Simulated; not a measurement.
# Cs6 at 6 levels of theory: results, times and hardware

Cs6 has 6 atoms, and is taken here as neutral and with spin multiplicity 1. A run at the CCSD(T)/def2-SVP level (144 basis functions) needed 80 s, on 4 threads of an Arm Neoverse V2, building on an earlier run.

Neighbour distances: Cs–Cs 5.13 to 5.27 Å. Single points, run with an electronic-structure code. Settings: no search from other starts; core potential; started from an earlier run. Hardware for each run: 4 threads of an Arm Neoverse V2.
- LDA (def2-TZVP, 174 functions): 2.1 s; energy −120.52187 hartree, HOMO–LUMO gap 0.48 eV
- PBE (def2-TZVP, 174 functions; also forces): 4.6 s; energy −120.96435 hartree, HOMO–LUMO gap 0.47 eV, dipole 0.34 D
- B97M-V (def2-TZVP, 174 functions): 30 s; energy −121.00623 hartree, HOMO–LUMO gap 0.39 eV
- r²SCAN (def2-TZVP, 174 functions): 10 s; energy −120.95432 hartree, HOMO–LUMO gap 0.53 eV
- PBE0 (def2-TZVP, 174 functions): 6.0 s; energy −120.91308 hartree, HOMO–LUMO gap 1.09 eV
- CCSD(T) (def2-SVP, 144 functions; no frozen orbitals): 80 s; energy −119.47047 hartree, correlation energy −0.35202 hartree

No ratio to PBE/def2-TZVP is drawn for the higher levels, since the runs differ in settings.

The CCSD(T)/def2-SVP run was launched with `dft run in.yaml --threads 4 --pin off --events-out ev --progress --plain --max-ram 3916MiB`.

Times are wall-clock times, each measured once on a host shared with other jobs, which makes it rough. The program was a development build of December 2026, and later builds may differ in speed. The results hold for the settings shown, and need not be converged.
